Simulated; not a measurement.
# How long does PBE0 take for CH7N2OY?

CH7N2OY has 12 atoms, and is taken here as neutral and with spin multiplicity 1. A geometry optimisation at the PBE0-D4/def2-TZVP level (206 basis functions) needed 3.3 min, on 4 threads of an AMD EPYC. Every run below took under five minutes.

Neighbour distances include: Y–O 1.96 Å, Y–N 2.13 to 2.14 Å, Y–C 2.92 Å, C–O 1.40 Å. Single points, run with an electronic-structure code. Each one ran with 2 threads of an Intel Xeon Platinum 8375C (Ice Lake).
- r²SCAN-D4 (def2-SVP, 122 functions; no search from other starts; core potential): 3.3 s; energy −265.17051 hartree, HOMO–LUMO gap 3.48 eV
- HF (STO-3G, 54 functions): 0.93 s; energy −3520.36358 hartree

No ratio is drawn from the two times, since the runs differ in settings.

Neighbour distances at the start include: Y–O 1.96 Å, Y–N 2.13 Å, Y–C 2.92 Å, C–O 1.40 Å. Geometry optimisation, computed with an electronic-structure code. Settings: def2-TZVP (206 functions); core potential. PBE0-D4 took 3.3 min on 4 threads of an AMD EPYC. Result: energy −265.32185 hartree, dipole 0.20 D.

The PBE0-D4/def2-TZVP run was launched with `dft run in.yaml --threads 4 --pin off --events-out ev --progress --plain --max-ram 10444MiB`.

Each time is the wall time of a single run on a shared host, where other jobs can slow it. The times of the program are those of a development build of December 2026. Unless noted, its times include a search for a lower state from other starts. The results hold for the settings shown, and need not be converged.
